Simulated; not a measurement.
# How long does r²SCAN take for InSi2H4Cl?

InSi2H4Cl has 8 atoms, and is taken here as neutral and with spin multiplicity 1. A run at the r²SCAN-D4/def2-SVP level (100 basis functions) took 1.1 s, on 2 threads of an Intel Xeon 6975P-C (Granite Rapids).

Neighbour distances include: In–Cl 2.93 Å, In–Si 2.77 Å, Si–Cl 2.20 Å, Si–Si 2.37 Å. Single points, computed with an electronic-structure code. Each one ran with 2 threads of an Intel Xeon 6975P-C (Granite Rapids).
- r²SCAN-D4 (def2-SVP, 100 functions; no search from other starts; core potential): 1.1 s; energy −1231.37078 hartree, HOMO–LUMO gap 2.15 eV
- HF (STO-3G, 58 functions): 0.36 s; energy −6710.95780 hartree

No ratio is drawn from the two times, since the runs differ in settings.

The r²SCAN-D4/def2-SVP run was launched with `dft run input.yaml --threads 2 --pin off --max-ram 4350MiB --events-out events.jsonl --progress --plain --runs-dir runs`.

Times are wall-clock times, each measured once on a shared host, where other jobs can slow it. The times of the program are those of a development build of December 2026. Unless noted, its times include a search for a lower state from other starts. Results belong to these settings; their convergence is not shown here.
